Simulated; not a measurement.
# C3H4MgO3 at 2 levels of theory: results, times and hardware

C3H4MgO3 has 11 atoms, and is taken here as neutral and with spin multiplicity 1. A run at the r²SCAN-D4/def2-SVP level (122 basis functions) took 2.8 s, on 2 threads of an Intel Xeon Platinum 8488C (Sapphire Rapids).

Neighbour distances include: Mg–O 1.74 to 1.92 Å, Mg–C 2.64 Å, C–O 1.19 to 1.25 Å, C–C 1.43 to 1.61 Å. Single points, run with an electronic-structure code. Each one ran with 2 threads of an Intel Xeon Platinum 8488C (Sapphire Rapids).

| Method | Basis | Energy (hartree) | HOMO–LUMO gap (eV) | Wall time | Notes |
| --- | --- | --- | --- | --- | --- |
| r²SCAN-D4 | def2-SVP (122 functions) | −541.94316 | 1.94 | 2.8 s | no search from other starts |
| HF | STO-3G (43 functions) | −533.14614 | – | 0.47 s |  |

No cost ratio is given, since the runs differ in settings.

The r²SCAN-D4/def2-SVP run was launched with `dft run input.yaml --threads 2 --pin off --max-ram 5220MiB --events-out events.jsonl --progress --plain --runs-dir runs`.

Each time is the wall time of a single run on a host shared with other jobs, which makes it rough. The times of the program are those of a development build of December 2026. Unless noted, its times include a search for a lower state from other starts. The results hold for the settings shown, and need not be converged.
